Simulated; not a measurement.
# How long does PBE0 take for Si2Te3?

Si2Te3 has 5 atoms, and is taken here with a charge of −1 and with spin multiplicity 2. A run at the PBE0-D4/def2-TZVPD level (263 basis functions) took 27 s, on 4 threads of an Arm Neoverse V2. Every run below took under a minute.

Neighbour distances: Si–Te 2.32 to 2.58 Å. Single points, computed with an electronic-structure code. Settings: def2-TZVPD (263 functions); unrestricted; no search from other starts; core potential. Each one ran with 4 threads of an Arm Neoverse V2.

| Method | Energy (hartree) | Wall time | Notes |
| --- | --- | --- | --- |
| PBE-D4 | −1382.97810 | 9.0 s | started from an earlier run |
| r²SCAN-D4 | −1383.53470 | 23 s | started from an earlier run |
| PBE0-D4 | −1383.07242 | 27 s |  |

No ratio to PBE-D4 is drawn for r²SCAN-D4 or PBE0-D4, because of different settings or a start from an earlier run.

The PBE0-D4 run was launched with `dft run in.yaml --threads 4 --pin off --events-out ev --progress --plain --max-ram 4787MiB`.

Times are wall-clock times, each measured once on a host shared with other jobs, which makes it rough. The times of the program are those of a development build of December 2026. Results belong to these settings; their convergence is not shown here.
